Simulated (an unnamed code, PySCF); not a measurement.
# C2H5O2: results and run times by method

C2H5O2 (SMILES CO[CH+]O) has 9 atoms, and is taken here with a charge of +1 and with spin multiplicity 1. A run at the CCSD(T)/def2-TZVP level (154 basis functions) needed 32 s in the unnamed code, on 2 threads of an Arm Neoverse V1.

Neighbour distances: C–O 1.25 to 1.48 Å, O–H 0.98 Å, C–H 1.09 to 1.10 Å. Single points, computed with the unnamed code. Each one ran with 2 threads of an Arm Neoverse V1.

| Method | Basis | Energy (hartree) | Correlation energy (hartree) | HOMO–LUMO gap (eV) | Wall time | Notes |
| --- | --- | --- | --- | --- | --- | --- |
| PBE0 | def2-TZVPD (199 functions) | −229.21536 | – | 8.58 | 3.9 s | also forces |
| CCSD(T) | def2-TZVP (154 functions) | −229.03005 | −0.82656 | – | 32 s | 4 frozen orbitals |

No cost ratio is given, since the runs differ in settings.

Another geometry was used too. Neighbour distances: C–O 1.25 to 1.46 Å, O–H 0.97 Å, C–H 1.09 to 1.10 Å. Single points, run with PySCF 2.14.0 (with in-house routines). Settings: def2-TZVP (154 functions); density fitting. Each run used 1 thread of an Arm Neoverse V1.

| Method | Energy (hartree) | HOMO–LUMO gap (eV) |
| --- | --- | --- |
| LDA | −227.66592 | 5.81 |
| PBE0-D3(BJ) | −229.21812 | 8.60 |

Another geometry was used too. Neighbour distances: C–O 1.26 to 1.44 Å, O–H 0.98 Å, C–H 1.09 to 1.10 Å. Single point, run with the unnamed code. Settings: def2-SVP (81 functions); no search from other starts. r²SCAN-D4 took 1.2 s on 2 threads of an Arm Neoverse V1. Result: energy −229.07695 hartree.

The CCSD(T)/def2-TZVP run was launched with `dft run input.yaml --threads 2 --pin off --max-ram 4350MiB --events-out events.jsonl --progress --plain --runs-dir runs`.

Each time is the wall time of a single run on a host shared with other jobs, which makes it rough. The times of the unnamed code are those of a development build of December 2026. Unless noted, its times include a search for a lower state from other starts. The results hold for the settings shown, and need not be converged.
